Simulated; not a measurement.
# How long does r²SCAN take for CaRuO?

The system is a crystal of composition CaRuO. A run at the r²SCAN level (6 atoms, 10×10×4 k mesh) finished in 40 s, on 1 thread of an Arm Neoverse V1. Every run below took under five minutes.

Cell: 6 atoms, space group P4/nmm, edges of 3.362, 3.362 and 9.092 Å, angles of 90°, 17.12 Å³ per atom. Single points with forces and stress, run with an electronic-structure code. Settings: a 10×10×4 k mesh; no spin polarisation. Each run used 1 thread of an Arm Neoverse V1.

| Method | Basis | Gap (eV) | Pressure (GPa) | Largest force (eV/Å) | Wall time | Notes |
| --- | --- | --- | --- | --- | --- | --- |
| PBE | PAW, 420 eV | none | 0.0 | 0.002 | 72 s | also bands on a path, DOS, Bader charges and populations |
| r²SCAN | PAW, 500 eV | none | −3.0 | 0.112 | 40 s |  |

No ratio is drawn from the two times, since the runs differ in settings.

The r²SCAN run was launched with `dft run input.yaml --threads 1 --pin off --max-ram 2560MiB --backend cpu --events-out ev --progress --plain --runs-dir out`.

Each time is the wall time of a single run on a shared host, where other jobs can slow it. The program was a development build of December 2026, and later builds may differ in speed. Results belong to these settings; their convergence is not shown here.
